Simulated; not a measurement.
# How long does HSE06 take for Hf8NHO15?

The system is a supercell of composition Hf8NHO15 with a charge of −1 per cell. A run at the HSE06 level (25 atoms, 1×1×1 shifted k mesh) finished in 35 s, on one NVIDIA H100 GPU and 2 threads of an AMD EPYC 7R13 (Zen 3), building on an earlier run. Every run below took under a minute.

Cell: 25 atoms, edges of 7.471, 6.784 and 7.336 Å, angles of 63.8°, 65.7° and 61.7°, 11.36 Å³ per atom. Single points with forces, run with an electronic-structure code. Settings: a 1×1×1 shifted k mesh; spin-polarised; total moment held. Each run used one NVIDIA H100 GPU and 2 threads of an AMD EPYC 7R13 (Zen 3).
- PBE (plane waves to 550 eV with PAW (an earlier set)): 2.4 s; gap 0.38 eV, largest force 0.021 eV/Å, net moment 1.00 μB
- r²SCAN (plane waves to 500 eV with PAW (an earlier set)): 7.0 s; gap 0.50 eV, largest force 0.334 eV/Å, net moment 1.00 μB
- HSE06 (plane waves to 420 eV with PAW (an earlier set); started from an earlier run; also populations, field gradients and analysis of states): 35 s; gap 1.12 eV, largest force 0.373 eV/Å, net moment 1.00 μB

No ratio to PBE is drawn for r²SCAN or HSE06, since the runs differ in settings. At one k point in this cell, the results of HSE06 may be off.

Each time is the wall time of a single run on a shared host, where other jobs can slow it. Other jobs may have used the GPU too. The times of the program are those of a development build of December 2026. With spin, its times can include a search for a lower state. Gaps lie between the cell's highest filled and lowest empty level on the k mesh. The 1×1×1 mesh is coarse, and a denser one would cost more. The results hold for the settings shown, and need not be converged.
